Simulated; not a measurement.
# The cost of calculations on MoHOCl3F2

MoHOCl3F2 (SMILES [OH][Mo]([F])([F])([Cl])([Cl])[Cl]) has 8 atoms, and is taken here as neutral and with spin multiplicity 3, which need not be its ground state. A run at the B3LYP5/def2-TZVP level (250 basis functions) took 38 s, on 4 threads of an Intel Xeon 6975P-C (Granite Rapids).

Neighbour distances: Mo–Cl 2.33 to 2.60 Å, Mo–F 1.73 to 1.91 Å, Mo–O 1.70 Å, O–H 0.97 Å. Single points, computed with an electronic-structure code. Settings: unrestricted. Hardware for each run: 2 threads of an Arm Neoverse V2.
- r²SCAN-D4 (def2-SVP, 132 functions; no search from other starts; core potential): 8.1 s; energy −1723.65108 hartree
- HF (STO-3G, 70 functions): 9.0 s; energy −5570.38992 hartree

No ratio is drawn from the two times, since the runs differ in settings.

Another geometry was used too. Neighbour distances: Mo–Cl 2.21 to 2.53 Å, Mo–F 1.74 to 1.92 Å, Mo–O 1.73 Å, O–H 1.10 Å. The geometry need not be a minimum. Single point, run with an electronic-structure code. Settings: def2-TZVP (250 functions); unrestricted; core potential. B3LYP5 took 38 s on 4 threads of an Intel Xeon 6975P-C (Granite Rapids). Result: energy −1724.30753 hartree.

The B3LYP5/def2-TZVP run was launched with `dft run in.yaml --threads 4 --pin off --events-out ev --progress --plain --max-ram 11315MiB`.

Times are wall-clock times, each measured once on a shared host, where other jobs can slow it. The times of the program are those of a development build of December 2026. Unless noted, its times include a search for a lower state from other starts. Results belong to these settings; their convergence is not shown here.
